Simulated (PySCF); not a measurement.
# Timings for CH6Pb: BLYP, PBE0 and more

CH6Pb has 8 atoms, and is taken here as neutral and with spin multiplicity 1. A run at the PBE0 level (70 basis functions) finished in 2.6 s in PySCF, on 2 threads of an Arm Neoverse V1, building on an earlier run.

Neighbour distances: Pb–C 2.26 Å, Pb–H 1.79 Å, C–H 1.11 Å. Single points with forces, run with PySCF 2.14.0. Settings: Pb def2-SVP with ECP60, C def2-SVP, H def2-SVP (70 functions); density fitting; started from an earlier run. Hardware for each run: 2 threads of an Arm Neoverse V1.
- BLYP: 2.8 s; energy −234.40306 hartree, HOMO–LUMO gap 5.69 eV, dipole 0.91 D
- revPBE: 2.8 s; energy −234.53977 hartree, HOMO–LUMO gap 5.81 eV, dipole 0.86 D
- r²SCAN: 4.2 s; energy −234.53290 hartree, HOMO–LUMO gap 6.28 eV, dipole 0.84 D
- PBE0: 2.6 s; energy −234.41823 hartree, HOMO–LUMO gap 7.88 eV, dipole 0.82 D

No ratio to BLYP is drawn for r²SCAN or PBE0, because of a start from an earlier run.

The PBE0 run was launched with `OMP_NUM_THREADS=2 python run.py`.

Each time is the wall time of a single run on a shared host, where other jobs can slow it. The results hold for the settings shown, and need not be converged.
